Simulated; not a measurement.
C8H22Al2O2: results and run times by method

C8H22Al2O2 has 34 atoms, and is taken here as neutral and with spin multiplicity 3, which need not be its ground state. A run at the PBE0-D4/def2-SVP level (286 basis functions) took 56 s, on 4 threads of an Arm Neoverse V2.

Neighbour distances include: Al–Al 2.86 Å, Al–O 1.88 Å, Al–C 1.97 Å, C–C 1.54 Å. Single points, computed with an electronic-structure code. Settings: def2-SVP (286 functions); unrestricted; no search from other starts. Each one ran with 4 threads of an Arm Neoverse V2.

Method     Energy (hartree)  Wall time  Notes
PBE-D4     −952.04920        15 s       started from an earlier run
r²SCAN-D4  −952.58905        67 s       started from an earlier run
PBE0-D4    −952.14336        56 s

No ratio to PBE-D4 is drawn for r²SCAN-D4 or PBE0-D4, because of different settings or a start from an earlier run.

The PBE0-D4 run was launched with:
    dft run in.yaml --threads 4 --pin off --events-out ev --progress --plain --max-ram 6963MiB

Times are wall-clock times, each measured once on a shared host, where other jobs can slow it. The program was a development build of December 2026, and later builds may differ in speed. The results hold for the settings shown, and need not be converged.
